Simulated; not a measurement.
Timings for C9H12NO2Re: PBE and PBE0

C9H12NO2Re has 25 atoms, and is taken here with a charge of −1 and with spin multiplicity 2. A run at the PBE0-D4/def2-TZVP level (484 basis functions) took 88 s, on 4 threads of an AMD EPYC 7R43 (Zen 3), building on an earlier run.

Neighbour distances include: Re–C 1.89 to 2.40 Å, C–O 1.20 Å, C–N 1.44 Å, C–C 1.44 to 1.45 Å. No bond of normal length joins C7H5O2Re and C2H7N, which come within 2.79 Å. Single points, computed with an electronic-structure code. Settings: def2-TZVP (484 functions); unrestricted; no search from other starts; core potential; started from an earlier run. Each run used 4 threads of an AMD EPYC 7R43 (Zen 3).

Method   Energy (hartree)  Wall time
PBE-D4   −633.39418        25 s
PBE0-D4  −633.34629        88 s

No ratio is drawn from the two times, because of a start from an earlier run. The highest filled level lies above zero in at least one run, where the extra charge is then held only by the finite basis.

The PBE0-D4 run was launched with:
    dft run in.yaml --threads 4 --pin off --events-out ev --progress --plain --max-ram 9574MiB

Times are wall-clock times, each measured once on a host shared with other jobs, which makes it rough. The times of the program are those of a development build of December 2026. The results hold for the settings shown, and need not be converged.
